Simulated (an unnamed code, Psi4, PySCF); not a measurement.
# SiNH2Cl3: results and run times by method

SiNH2Cl3 has 7 atoms, and is taken here as neutral and with spin multiplicity 1. A run at the CCSD(T)/def2-TZVPP level (227 basis functions) took 10 s in the unnamed code, on one NVIDIA H100 GPU and 4 threads of an AMD EPYC 7R13 (Zen 3).

Neighbour distances: Si–Cl 2.03 to 2.04 Å, Si–N 1.68 Å, N–H 1.01 Å. The geometry need not be a minimum. Single points, run with the unnamed code.

| Method | Basis | Energy (hartree) | Correlation energy (hartree) | HOMO–LUMO gap (eV) | Wall time | Hardware | Notes |
| --- | --- | --- | --- | --- | --- | --- | --- |
| BLYP-D4 | def2-TZVPP (227 functions) | −1726.31138 | – | – | 1.4 s | 4 threads, AMD EPYC 7R13 (Zen 3) |  |
| PBE-D4 | def2-TZVPP (227 functions) | −1725.55652 | – | – | 1.4 s | 4 threads, AMD EPYC 7R13 (Zen 3) |  |
| B97M-V | def2-TZVPP (227 functions) | −1725.89043 | – | – | 4.8 s | 4 threads, AMD EPYC 7R13 (Zen 3) |  |
| r²SCAN-D4 | def2-TZVPP (227 functions) | −1726.18734 | – | – | 2.8 s | 4 threads, AMD EPYC 7R13 (Zen 3) |  |
| B3LYP-D4 | def2-TZVPP (227 functions) | −1726.40202 | – | – | 2.7 s | 4 threads, AMD EPYC 7R13 (Zen 3) |  |
| PBE0-D4 | def2-TZVPP (227 functions) | −1725.69934 | – | 8.58 | 3.2 s | 4 threads, AMD EPYC 7R13 (Zen 3) |  |
| ωB97M-V | def2-TZVPP (227 functions) | −1726.22927 | – | – | 6.5 s | 4 threads, AMD EPYC 7R13 (Zen 3) |  |
| B2PLYP | def2-TZVPP (227 functions) | −1725.77763 | – | – | 3.5 s | 4 threads, AMD EPYC 7R13 (Zen 3) | 21 frozen orbitals |
| MP2 | def2-QZVPP (397 functions) | −1724.35464 | −0.97749 | – | 7.5 s | 1 × NVIDIA H100 + 4 threads, AMD EPYC 7R13 (Zen 3) | 21 frozen orbitals |
| RPA@PBE | def2-TZVPP (227 functions) | −1724.70950 | −1.44229 | – | 3.6 s | 4 threads, AMD EPYC 7R13 (Zen 3) | 21 frozen orbitals |
| CCSD(T) | def2-TZVPP (227 functions) | −1724.31270 | −0.98570 | – | 10 s | 1 × NVIDIA H100 + 4 threads, AMD EPYC 7R13 (Zen 3) | 21 frozen orbitals |

At the same numerical settings on the same kind of machine, ωB97M-V/def2-TZVPP took about 4.5 times as long as PBE-D4/def2-TZVPP, B2PLYP/def2-TZVPP about 2.4 times and RPA@PBE/def2-TZVPP about 2.5 times. No ratio to PBE-D4/def2-TZVPP is drawn for MP2/def2-QZVPP or CCSD(T)/def2-TZVPP, since the runs differ in hardware or settings.

Neighbour distances: Si–Cl 2.03 to 2.04 Å, Si–N 1.68 Å, N–H 1.01 Å. Single points, run with PySCF 2.14.0. Settings: def2-TZVPP (227 functions); density fitting. Each run used 4 threads of an Intel Xeon Platinum 8559C (Emerald Rapids).

| Method | Energy (hartree) | Correlation energy (hartree) | HOMO–LUMO gap (eV) | Dipole (D) | Notes |
| --- | --- | --- | --- | --- | --- |
| PBE-D4 | −1725.55659 | – | 6.08 | 2.39 |  |
| r²SCAN-D4 | −1726.18761 | – | 6.87 | 2.45 |  |
| B3LYP-D4 | −1726.40207 | – | 8.00 | 2.41 |  |
| B2PLYP | −1725.77756 | – | – | – | 21 frozen orbitals |
| MP2 | −1724.21869 | −0.89187 | – | – | 21 frozen orbitals |
| CCSD(T) | −1724.31404 | −0.98721 | – | – | 21 frozen orbitals |

MP2 gives 90 % of the correlation energy of CCSD(T).

Neighbour distances: Si–Cl 2.03 to 2.04 Å, Si–N 1.68 Å, N–H 1.01 Å. Single points, computed with Psi4 1.11. Settings: density fitting. Each one ran with 2 threads of an Intel Xeon Platinum 8259CL (Cascade Lake).

| Method | Basis | Energy (hartree) | Correlation energy (hartree) | HOMO–LUMO gap (eV) | Dipole (D) | Notes |
| --- | --- | --- | --- | --- | --- | --- |
| PBE-D4 | def2-TZVPP (227 functions) | −1725.55663 | – | 6.10 | 2.36 |  |
| r²SCAN-D4 | def2-TZVPP (227 functions) | −1726.18720 | – | 6.89 | 2.42 |  |
| ωB97M-V | def2-TZVPP (227 functions) | −1726.22938 | – | 12.70 | 2.38 |  |
| MP2 | def2-QZVPP (397 functions) | −1724.35401 | −0.97719 | – | – | 21 frozen orbitals; density fitting for correlation |
| CCSD(T) | def2-TZVPP (227 functions) | −1724.31408 | −0.98735 | – | – | 21 frozen orbitals; density fitting for correlation |

No ratio to PBE-D4/def2-TZVPP is drawn for the higher levels, since the runs differ in settings.

Neighbour distances at the start: Si–Cl 2.03 to 2.04 Å, Si–N 1.68 Å, N–H 1.01 Å. Geometry optimisation, run with the unnamed code. Settings: def2-TZVP (191 functions). PBE0-D4 took 18 s on one NVIDIA H100 GPU and 4 threads of an AMD EPYC 7R13 (Zen 3). Result: energy −1725.69734 hartree, dipole 2.44 D.

The CCSD(T)/def2-TZVPP (unnamed code) run was launched with `dft run in.yaml --threads 4 --pin off --events-out ev --progress --plain --max-ram 66560MiB --backend cuda --devices 0, --max-vram 37GiB`.

Each time is the wall time of a single run on a host shared with other jobs, which makes it rough. Other jobs may have used the GPU too. The times of the unnamed code are those of a development build of December 2026. Unless noted, its times include a search for a lower state from other starts. Results belong to these settings; their convergence is not shown here.
